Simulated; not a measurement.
# Timings for C4H4O2Se: HF and r²SCAN

C4H4O2Se (SMILES O=COC1=CC[Se]1) has 11 atoms, and is taken here as neutral and with spin multiplicity 1. A run at the r²SCAN-D4/def2-SVP level (136 basis functions) needed 1.9 s, on 4 threads of an Arm Neoverse V1. Every run below took under ten seconds.

Neighbour distances: C–Se 1.91 to 2.01 Å, C–O 1.20 to 1.36 Å, C–C 1.34 to 1.50 Å, C–H 1.07 to 1.10 Å. Single points, computed with an electronic-structure code. Each run used 4 threads of an Arm Neoverse V1.

| Method | Basis | Energy (hartree) | Wall time | Notes |
| --- | --- | --- | --- | --- |
| r²SCAN-D4 | def2-SVP (136 functions) | −2706.09226 | 1.9 s | no search from other starts |
| HF | STO-3G (52 functions) | −2673.11287 | 0.24 s |  |

No ratio is drawn from the two times, since the runs differ in settings.

The r²SCAN-D4/def2-SVP run was launched with `dft run input.yaml --threads 4 --pin off --max-ram 7830MiB --events-out events.jsonl --progress --plain --runs-dir runs`.

Times are wall-clock times, each measured once on a shared host, where other jobs can slow it. The program was a development build of December 2026, and later builds may differ in speed. Unless noted, its times include a search for a lower state from other starts. The results hold for the settings shown, and need not be converged.
